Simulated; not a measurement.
# How long does CCSD(T) take for Si3NH6?

Si3NH6 (SMILES [Si]=[N+]([SiH3])[SiH3]) has 10 atoms, and is taken here with a charge of +1 and with spin multiplicity 1. A run at the CCSD(T)/def2-SVP level (98 basis functions) took 4.8 s, on 1 thread of an Intel Xeon 6975P-C (Granite Rapids). Every run below took under ten seconds.

Neighbour distances: Si–N 1.65 to 1.84 Å, Si–H 1.47 to 1.48 Å. Single points, run with an electronic-structure code. Each one ran with 1 thread of an Intel Xeon 6975P-C (Granite Rapids).
- PBE0 (def2-TZVPD, 220 functions; also forces): 8.7 s; energy −926.20108 hartree, HOMO–LUMO gap 5.56 eV
- MP2 (def2-TZVPP, 241 functions; 16 frozen orbitals): 6.6 s; energy −925.12085 hartree, correlation energy −0.53242 hartree
- CCSD(T) (def2-SVP, 98 functions; 16 frozen orbitals): 4.8 s; energy −924.71417 hartree, correlation energy −0.50415 hartree

No ratio to PBE0/def2-TZVPD is drawn for MP2/def2-TZVPP or CCSD(T)/def2-SVP, since the runs differ in settings.

Another geometry was used too. Neighbour distances: Si–N 1.65 to 1.83 Å, Si–H 1.46 Å. Single point, run with an electronic-structure code. Settings: def2-SVP (98 functions); no search from other starts. r²SCAN-D4 took 1.6 s on 1 thread of an Intel Xeon 6975P-C (Granite Rapids). Result: energy −926.14852 hartree, HOMO–LUMO gap 3.90 eV.

The CCSD(T)/def2-SVP run was launched with `dft run input.yaml --threads 1 --pin off --max-ram 2610MiB --events-out events.jsonl --progress --plain --runs-dir runs`.

Times are wall-clock times, each measured once on a host shared with other jobs, which makes it rough. The program was a development build of December 2026, and later builds may differ in speed. Unless noted, its times include a search for a lower state from other starts. Results belong to these settings; their convergence is not shown here.
